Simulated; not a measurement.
# The cost of calculations on BSiPNH8

BSiPNH8 has 12 atoms, and is taken here with a charge of +1 and with spin multiplicity 1. A run at the r²SCAN-D4/def2-SVP level (104 basis functions) finished in 1.8 s, on 2 threads of an Intel Xeon Platinum 8259CL (Cascade Lake).

Neighbour distances include: B–Si 1.98 Å, B–N 1.36 Å, P–H 1.39 Å, Si–H 1.46 to 1.48 Å. No bond of normal length joins BSiNH5 and PH3, which come within 2.51 Å. Single points, run with an electronic-structure code. Each run used 2 threads of an Intel Xeon Platinum 8259CL (Cascade Lake).

| Method | Basis | Energy (hartree) | HOMO–LUMO gap (eV) | Wall time | Notes |
| --- | --- | --- | --- | --- | --- |
| r²SCAN-D4 | def2-SVP (104 functions) | −714.58611 | 1.56 | 1.8 s | no search from other starts |
| HF | STO-3G (36 functions) | −705.08926 | – | 0.24 s |  |

No cost ratio is given, since the runs differ in settings.

The r²SCAN-D4/def2-SVP run was launched with `dft run input.yaml --threads 2 --pin off --max-ram 4350MiB --events-out events.jsonl --progress --plain --runs-dir runs`.

Times are wall-clock times, each measured once on a host shared with other jobs, which makes it rough. The times of the program are those of a development build of December 2026. Unless noted, its times include a search for a lower state from other starts. The results hold for the settings shown, and need not be converged.
